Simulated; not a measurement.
# Timings for MgSiOCl: PBE, CCSD(T) and more

MgSiOCl has 4 atoms, and is taken here with a charge of +1 and with spin multiplicity 1. A run at the CCSD(T)/def2-TZVPP level (147 basis functions) took 26 s, on 2 threads of an Arm Neoverse V1. Every run below took under a minute.

Neighbour distances: Mg–Cl 2.22 Å, Mg–Si 2.81 Å, Si–O 1.57 Å, Mg–O 1.86 Å. Single points, run with an electronic-structure code. Settings: def2-TZVPP (147 functions). Hardware for each run: 2 threads of an Arm Neoverse V1.
- PBE-D4: 1.4 s; energy −1024.38623 hartree
- r²SCAN-D4: 4.2 s; energy −1024.79990 hartree
- B3LYP-D4: 2.6 s; energy −1024.97664 hartree
- PBE0-D4: 2.3 s; energy −1024.46059 hartree, HOMO–LUMO gap 5.23 eV
- ωB97M-V: 8.0 s; energy −1024.86272 hartree
- CCSD(T) (12 frozen orbitals): 26 s; energy −1023.60163 hartree, correlation energy −0.74565 hartree

At the same numerical settings on the same kind of machine, r²SCAN-D4 took about 2.9 times as long as PBE-D4, ωB97M-V about 5.5 times and CCSD(T) about 18 times.

The CCSD(T) run was launched with `dft run in.yaml --threads 2 --pin off --events-out ev --progress --plain --max-ram 4352MiB`.

Each time is the wall time of a single run on a host shared with other jobs, which makes it rough. The times of the program are those of a development build of December 2026. Unless noted, its times include a search for a lower state from other starts. Results belong to these settings; their convergence is not shown here.
